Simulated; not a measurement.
# The cost of calculations on C3H6Cu

C3H6Cu has 10 atoms, and is taken here as neutral and with spin multiplicity 2. A run at the CCSD(T)/def2-SVP level (103 basis functions) needed 67 s, on 2 threads of an Arm Neoverse V1.

Neighbour distances: Cu–C 1.97 to 2.44 Å, C–C 1.54 Å, C–H 1.10 Å. Single points, run with an electronic-structure code. Settings: unrestricted. Each one ran with 2 threads of an Arm Neoverse V1.

| Method | Basis | Energy (hartree) | Correlation energy (hartree) | Wall time | Notes |
| --- | --- | --- | --- | --- | --- |
| MP2 | def2-TZVPP (241 functions) | −1757.28949 | −1.31867 | 36 s | 8 frozen orbitals |
| CCSD(T) | def2-SVP (103 functions) | −1756.46254 | −0.85626 | 67 s | 8 frozen orbitals |

No cost ratio is given, since the runs differ in settings. The T1 diagnostic reaches 0.051, so coupled cluster is less dependable here than usual.

Another geometry was used too. Neighbour distances: Cu–C 1.94 to 2.51 Å, C–C 1.54 Å, C–H 1.09 Å. Single point, run with an electronic-structure code. Settings: def2-SVP (103 functions); unrestricted; no search from other starts. r²SCAN-D4 took 4.8 s on 2 threads of an Arm Neoverse V1. Result: energy −1757.95771 hartree.

The CCSD(T)/def2-SVP run was launched with `dft run input.yaml --threads 2 --pin off --max-ram 4350MiB --events-out events.jsonl --progress --plain --runs-dir runs`.

Times are wall-clock times, each measured once on a shared host, where other jobs can slow it. The program was a development build of December 2026, and later builds may differ in speed. Unless noted, its times include a search for a lower state from other starts. The results hold for the settings shown, and need not be converged.
